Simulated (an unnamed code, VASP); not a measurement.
# Ti2SiN4: results and run times by method

The system is a crystal of composition Ti2SiN4. A relaxation of cell and atoms at the r²SCAN+rVV10 level (7 atoms, 6×6×8 k mesh) needed 22 min in VASP, with 4 MPI ranks on a virtual AMD Turin.

Starting cell: 7 atoms, space group C2/m, edges of 5.290, 5.290 and 2.987 Å, angles of 95.3°, 95.3° and 56.8°, 9.94 Å³ per atom. Relaxation of cell and atoms, run with VASP 6.6.1. Settings: plane waves to 600 eV with PAW (N, Si, Ti_sv); a 6×6×8 k mesh; no spin polarisation. r²SCAN+rVV10 took 22 min with 4 MPI ranks on a virtual AMD Turin. Result: relaxed volume 10.06 Å³/atom, no gap.

The time of r²SCAN+rVV10 includes a first step with PBE, which took 28 s. A busy host probably lengthened the run of r²SCAN+rVV10.

Starting cell: 7 atoms, space group C2/m, edges of 5.018, 5.018 and 3.836 Å, angles of 90.9°, 90.9° and 64.2°, 12.42 Å³ per atom. Relaxation of cell and atoms, run with the unnamed code. Settings: plane waves to 420 eV with PAW; a 6×6×6 k mesh; no spin polarisation; PBEsol on 4 threads of an AMD EPYC (Zen 3). Result: relaxed volume 9.94 Å³/atom, no gap.

Each step of the r²SCAN+rVV10 run was launched with `mpirun -np 4 vasp_std > vasp.out`.

Times are wall-clock times, each measured once on a shared host, where other jobs can slow it. The unnamed code was a development build of December 2026. The results hold for the settings shown, and need not be converged.
